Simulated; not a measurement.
# What r²SCAN and CCSD(T) cost for CH2AlS

CH2AlS (SMILES [CH2][Al+][S-]) has 5 atoms, and is taken here as neutral and with spin multiplicity 2. A run at the CCSD(T)/def2-TZVP level (117 basis functions) needed 57 s, on 1 thread of an AMD EPYC (Zen 3). Every run below took under a minute.

Neighbour distances: Al–S 2.01 Å, Al–C 1.90 Å, C–H 1.10 Å. Single points, computed with an electronic-structure code. Settings: unrestricted. Each run used 1 thread of an AMD EPYC (Zen 3).

| Method | Basis | Energy (hartree) | Correlation energy (hartree) | Dipole (D) | Wall time | Notes |
| --- | --- | --- | --- | --- | --- | --- |
| PBE0 | def2-TZVPD (144 functions) | −679.63057 | – | 5.03 | 19 s | also forces |
| CCSD(T) | def2-TZVP (117 functions) | −678.92408 | −0.41977 | – | 57 s | 11 frozen orbitals |

No cost ratio is given, since the runs differ in settings.

Another geometry was used too. Neighbour distances: Al–S 2.08 Å, Al–C 1.91 Å, C–H 1.09 Å. Single point, run with an electronic-structure code. Settings: def2-SVP (60 functions); unrestricted; no search from other starts. r²SCAN-D4 took 4.8 s on 1 thread of an AMD EPYC (Zen 3). Result: energy −679.59397 hartree.

The CCSD(T)/def2-TZVP run was launched with `dft run input.yaml --threads 1 --pin off --max-ram 2610MiB --events-out events.jsonl --progress --plain --runs-dir runs`.

Each time is the wall time of a single run on a shared host, where other jobs can slow it. The program was a development build of December 2026, and later builds may differ in speed. Unless noted, its times include a search for a lower state from other starts. Results belong to these settings; their convergence is not shown here.
